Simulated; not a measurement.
# What PBE and CCSD(T) cost for CH7NO2Si

CH7NO2Si has 12 atoms, and is taken here as neutral and with spin multiplicity 1. A run at the CCSD(T)/def2-TZVPP level (264 basis functions) took 2.4 min, on 8 threads of an Arm Neoverse V1.

Neighbour distances include: Si–C 1.97 Å, C–O 1.26 Å, C–N 1.33 Å, Si–H 1.50 to 1.51 Å. No bond of normal length joins H3O and CH4NOSi, which come within 1.25 Å. The geometry comes from a search for a transition state. Single points, computed with an electronic-structure code. Each run used 8 threads of an Arm Neoverse V1.

| Method | Basis | Energy (hartree) | Correlation energy (hartree) | HOMO–LUMO gap (eV) | Wall time | Notes |
| --- | --- | --- | --- | --- | --- | --- |
| LDA | def2-TZVPP (264 functions) | −534.03610 | – | – | 1.0 s |  |
| PBE-D4 | def2-TZVPP (264 functions) | −536.67496 | – | – | 1.6 s |  |
| B97M-V | def2-TZVPP (264 functions) | −536.94726 | – | – | 5.5 s |  |
| r²SCAN-D4 | def2-TZVPP (264 functions) | −536.93369 | – | – | 3.4 s |  |
| HF | STO-3G (36 functions) | −528.36713 | – | – | 0.10 s |  |
| B3LYP-D4 | def2-TZVPP (264 functions) | −537.12401 | – | – | 2.1 s |  |
| PBE0-D4 | def2-TZVPP (264 functions) | −536.69686 | – | 5.39 | 2.3 s |  |
| ωB97M-V | def2-TZVPP (264 functions) | −536.96521 | – | – | 5.5 s |  |
| PBE-QIDH | def2-TZVPP (264 functions) | −536.56176 | – | – | 4.2 s | 9 frozen orbitals |
| MP2 | def2-QZVPP (508 functions) | −536.20066 | −1.09155 | – | 34 s | 9 frozen orbitals |
| RPA@PBE | def2-TZVPP (264 functions) | −536.64730 | −1.62881 | – | 4.3 s | 9 frozen orbitals |
| CCSD(T) | def2-TZVPP (264 functions) | −536.18043 | −1.09117 | – | 2.4 min | 9 frozen orbitals |

On like hardware and at like settings, PBE-QIDH/def2-TZVPP took about 2.7 times as long as PBE-D4/def2-TZVPP, RPA@PBE/def2-TZVPP about 2.7 times and CCSD(T)/def2-TZVPP about 92 times. No ratio to PBE-D4/def2-TZVPP is drawn for MP2/def2-QZVPP, since the runs differ in settings.

The CCSD(T)/def2-TZVPP run was launched with `dft run in.yaml --threads 8 --pin off --events-out ev --progress --plain --max-ram 19148MiB`.

Each time is the wall time of a single run on a host shared with other jobs, which makes it rough. The program was a development build of December 2026, and later builds may differ in speed. Unless noted, its times include a search for a lower state from other starts. Results belong to these settings; their convergence is not shown here.
